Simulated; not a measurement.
# SiAsH3: results and run times by method

SiAsH3 has 5 atoms, and is taken here with a charge of +1 and with spin multiplicity 2. A run at the CCSDT(Q)/cc-pVTZ level (119 basis functions) finished in 33 s, on one NVIDIA H100 GPU and 2 threads of an AMD EPYC 7R13 (Zen 3). Every run below took under a minute.

Neighbour distances: Si–As 2.17 Å, As–H 1.71 Å, Si–H 1.49 to 1.70 Å. Single points, computed with an electronic-structure code. Settings: unrestricted.

| Method | Basis | Energy (hartree) | Correlation energy (hartree) | Wall time | Hardware | Notes |
| --- | --- | --- | --- | --- | --- | --- |
| BLYP | cc-pVDZ (60 functions) | −2526.82537 | – | 1.4 s | 1 thread, AMD EPYC 7R13 (Zen 3) |  |
| PBE | cc-pVDZ (60 functions) | −2526.29240 | – | 1.6 s | 1 thread, AMD EPYC 7R13 (Zen 3) |  |
| r²SCAN | cc-pVDZ (60 functions) | −2526.74101 | – | 3.3 s | 1 thread, AMD EPYC 7R13 (Zen 3) |  |
| HF | cc-pVDZ (60 functions) | −2524.52542 | – | 1.3 s | 1 thread, AMD EPYC 7R13 (Zen 3) |  |
| B3LYP | cc-pVDZ (60 functions) | −2526.84484 | – | 2.3 s | 1 thread, AMD EPYC 7R13 (Zen 3) |  |
| PBE0 | cc-pVDZ (60 functions) | −2526.38646 | – | 2.4 s | 1 thread, AMD EPYC 7R13 (Zen 3) |  |
| ωB97M-V | cc-pVDZ (60 functions) | −2526.62727 | – | 8.5 s | 1 thread, AMD EPYC 7R13 (Zen 3) |  |
| B2PLYP | cc-pVDZ (60 functions) | −2526.23008 | – | 2.5 s | 1 thread, AMD EPYC 7R13 (Zen 3) | 19 frozen orbitals |
| RPA@PBE | cc-pVDZ (60 functions) | −2524.85164 | −0.35654 | 2.0 s | 1 thread, AMD EPYC 7R13 (Zen 3) | 19 frozen orbitals |
| CCSD(T) | cc-pVDZ (60 functions) | −2524.74443 | −0.21901 | 4.5 s | 1 thread, AMD EPYC 7R13 (Zen 3) | 19 frozen orbitals |
| CCSD(T) | cc-pVTZ (119 functions) | −2524.87952 | −0.26400 | 10 s | 1 × NVIDIA H100 + 2 threads, AMD EPYC 7R13 (Zen 3) | 19 frozen orbitals; also forces |
| CCSDT(Q) | cc-pVTZ (119 functions) | −2524.88153 | −0.26601 | 33 s | 1 × NVIDIA H100 + 2 threads, AMD EPYC 7R13 (Zen 3) | 19 frozen orbitals |

No ratio to PBE/cc-pVDZ is drawn for the higher levels, because of different hardware or settings or searches for a lower state. CCSDT(Q)/cc-pVTZ lies 2.01 millihartree below CCSD(T)/cc-pVTZ.

The CCSDT(Q)/cc-pVTZ run was launched with `dft run in.yaml --threads 2 --pin off --events-out ev --progress --plain --max-ram 24576MiB --backend cuda --devices 0, --max-vram 18GiB`.

Each time is the wall time of a single run on a shared host, where other jobs can slow it. Other jobs may have used the GPU too. The times of the program are those of a development build of December 2026. Unless noted, its times include a search for a lower state from other starts. The results hold for the settings shown, and need not be converged.
